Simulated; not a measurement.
# Timings for YZn12: PBE and r²SCAN

The system is a crystal of composition YZn12. A relaxation of cell and atoms at the r²SCAN level (13 atoms, 8×8×8 k mesh) needed 14 min, on 1 thread of an Arm Neoverse V2.

Starting cell: 13 atoms, space group I4/mmm, edges of 6.791 Å, angles of 98.4°, 98.4° and 135.1°, 15.73 Å³ per atom. Relaxations of cell and atoms, run with an electronic-structure code. Settings: an 8×8×8 k mesh; no spin polarisation.

| Method | Basis | Relaxed volume (Å³/atom) | Gap (eV) | Wall time | Hardware |
| --- | --- | --- | --- | --- | --- |
| PBE | PAW, 420 eV | 15.78 | none | 3.0 min | 4 threads, Arm Neoverse N1 |
| r²SCAN | PAW, 500 eV | 15.11 | none | 14 min | 1 thread, Arm Neoverse V2 |

No cost ratio is given, since the runs differ in hardware and settings.

The r²SCAN run was launched with `dft run input.yaml --threads 1 --pin off --max-ram 3072MiB --backend cpu --events-out ev --progress --plain --runs-dir out`.

Times are wall-clock times, each measured once on a host shared with other jobs, which makes it rough. The times of the program are those of a development build of December 2026. The results hold for the settings shown, and need not be converged.
